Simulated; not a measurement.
# How long does PBE0 take for C3H8O4S?

C3H8O4S (SMILES CC(O)CS(=O)(=O)O) has 16 atoms, and is taken here as neutral and with spin multiplicity 3, which need not be its ground state. A run at the PBE0/def2-SVPD level (243 basis functions) took 79 s, on 4 threads of an Arm Neoverse V1.

Neighbour distances include: S–O 1.46 to 1.64 Å, C–S 1.80 Å, C–O 1.41 Å, C–C 1.53 to 1.54 Å. Single point, computed with an electronic-structure code. Settings: def2-SVPD (243 functions); unrestricted. PBE0 took 79 s on 4 threads of an Arm Neoverse V1. Result: energy −816.90286 hartree.

Another geometry was used too. Neighbour distances include: S–O 1.43 to 1.62 Å, C–S 1.80 Å, C–O 1.40 Å, C–C 1.53 Å. Single point, computed with an electronic-structure code. Settings: def2-SVP (156 functions); unrestricted; no search from other starts. r²SCAN-D4 took 6.9 s on 4 threads of an Arm Neoverse V1. Result: energy −817.20999 hartree.

The PBE0/def2-SVPD run was launched with `dft run input.yaml --threads 4 --pin off --max-ram 7830MiB --events-out events.jsonl --progress --plain --runs-dir runs`.

Times are wall-clock times, each measured once on a host shared with other jobs, which makes it rough. The times of the program are those of a development build of December 2026. Unless noted, its times include a search for a lower state from other starts. Results belong to these settings; their convergence is not shown here.
